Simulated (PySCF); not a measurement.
# What CAM-B3LYP and PBE0 cost for C3H10Ge2OSi

C3H10Ge2OSi (SMILES CC#[C][GeH2][O][SiH2][GeH3]) has 17 atoms, and is taken here as neutral and with spin multiplicity 1. An NMR calculation at the PBE0/6-31G* level (158 basis functions) needed 20 s in PySCF, on 1 thread of an Intel Xeon 6975P-C (Granite Rapids). Every run below took under a minute.

Neighbour distances include: Ge–Si 2.32 Å, Ge–O 1.74 Å, Ge–C 1.89 Å, Si–O 1.62 Å. NMR calculation, run with PySCF 2.14.0 (with in-house routines). Settings: 6-31G* (158 functions); density fitting. PBE0 took 20 s on 1 thread of an Intel Xeon 6975P-C (Granite Rapids). Result: mean C shielding 136.5 ppm, mean H shielding 28.61 ppm, HOMO–LUMO gap 7.31 eV.

Another geometry was used too. Neighbour distances include: Ge–Si 2.37 Å, Ge–O 1.82 Å, Ge–C 1.89 Å, Si–O 1.61 Å. NMR calculation, run with PySCF 2.14.0 (with in-house routines). Settings: def2-SVP (188 functions); density fitting. CAM-B3LYP took 27 s on 1 thread of an Intel Xeon 6975P-C (Granite Rapids). Result: mean C shielding 131.3 ppm, mean H shielding 28.25 ppm, HOMO–LUMO gap 9.38 eV.

Times are wall-clock times, each measured once on a host shared with other jobs, which makes it rough. The results hold for the settings shown, and need not be converged.
